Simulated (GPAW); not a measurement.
# MgSb at 3 levels of theory: results, times and hardware

The system is a crystal of composition MgSb. A run at the HSE03 level (2 atoms, 4×4×3 k mesh) finished in 16 min in GPAW, with 4 MPI ranks on an Arm Neoverse V1.

Cell: 2 atoms, space group P-6m2, edges of 3.696, 3.696 and 4.338 Å, angles of 90°, 90° and 120°, 25.67 Å³ per atom. Single points with forces, run with GPAW 26.7.0. Settings: no spin polarisation.

| Method | Basis | k mesh | Gap (eV) | Pressure (GPa) | Wall time | Hardware | Notes |
| --- | --- | --- | --- | --- | --- | --- | --- |
| LDA | PAW, 800 eV | 8×8×6 | none | −3.3 | 34 s | 1 thread, Arm Neoverse V1 | also stress |
| PBE | PAW, 800 eV | 8×8×6 | none | −0.3 | 36 s | 1 thread, Arm Neoverse V1 | also stress |
| HSE03 | PAW, 600 eV | 4×4×3 | none | – | 16 min | 4 MPI ranks, Arm Neoverse V1 |  |

No ratio to PBE is drawn for HSE03, since the runs differ in hardware and settings.

The HSE03 run was launched with `OMP_NUM_THREADS=1 mpirun -n 4 gpaw python run.py`.

Times are wall-clock times, each measured once on a host shared with other jobs, which makes it rough. The 4×4×3 mesh is coarse, and a denser one would cost more. Results belong to these settings; their convergence is not shown here.
